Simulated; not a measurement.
# How long does r²SCAN take for CH2ClFSn?

CH2ClFSn has 6 atoms, and is taken here as neutral and with spin multiplicity 1. A run at the r²SCAN-D4/def2-SVP level (82 basis functions) took 1.9 s, on 2 threads of an Intel Xeon Platinum 8259CL (Cascade Lake). Every run below took under ten seconds.

Neighbour distances include: Sn–Cl 2.59 Å, Sn–C 2.29 Å, C–Cl 1.82 Å, C–F 1.36 Å. Single points, computed with an electronic-structure code. Each run used 2 threads of an Intel Xeon Platinum 8259CL (Cascade Lake).
- r²SCAN-D4 (def2-SVP, 82 functions; no search from other starts; core potential): 1.9 s; energy −813.33469 hartree, HOMO–LUMO gap 3.56 eV
- HF (STO-3G, 48 functions): 0.91 s; energy −6554.42577 hartree

No ratio is drawn from the two times, since the runs differ in settings.

The r²SCAN-D4/def2-SVP run was launched with `dft run input.yaml --threads 2 --pin off --max-ram 4350MiB --events-out events.jsonl --progress --plain --runs-dir runs`.

Each time is the wall time of a single run on a shared host, where other jobs can slow it. The program was a development build of December 2026, and later builds may differ in speed. Unless noted, its times include a search for a lower state from other starts. Results belong to these settings; their convergence is not shown here.
